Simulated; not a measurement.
# Timings for C4H4ClF3S: r²SCAN, CCSD(T) and more

C4H4ClF3S (SMILES CC(=S)C(Cl)C(F)(F)F) has 13 atoms, and is taken here as neutral and with spin multiplicity 1. A run at the CCSD(T)/def2-SVP level (154 basis functions) took 66 s, on 4 threads of an Arm Neoverse V1.

Neighbour distances include: C–Cl 1.81 Å, C–S 1.64 Å, C–F 1.34 to 1.35 Å, C–C 1.50 to 1.54 Å. Single points, computed with an electronic-structure code. Each one ran with 4 threads of an Arm Neoverse V1.

| Method | Basis | Energy (hartree) | Correlation energy (hartree) | Wall time | Notes |
| --- | --- | --- | --- | --- | --- |
| MP2 | def2-TZVPP (357 functions) | −1311.10228 | −1.75991 | 16 s | 17 frozen orbitals |
| CCSD(T) | def2-SVP (154 functions) | −1309.95597 | −1.45443 | 66 s | 17 frozen orbitals |

No ratio is drawn from the two times, since the runs differ in settings.

Another geometry was used too. Neighbour distances include: C–Cl 1.80 Å, C–S 1.62 Å, C–F 1.33 to 1.34 Å, C–C 1.48 to 1.53 Å. Single point, run with an electronic-structure code. Settings: def2-SVP (154 functions); no search from other starts. r²SCAN-D4 took 2.6 s on 4 threads of an Arm Neoverse V1. Result: energy −1311.86875 hartree.

The CCSD(T)/def2-SVP run was launched with `dft run input.yaml --threads 4 --pin off --max-ram 7830MiB --events-out events.jsonl --progress --plain --runs-dir runs`.

Each time is the wall time of a single run on a host shared with other jobs, which makes it rough. The times of the program are those of a development build of December 2026. Unless noted, its times include a search for a lower state from other starts. The results hold for the settings shown, and need not be converged.
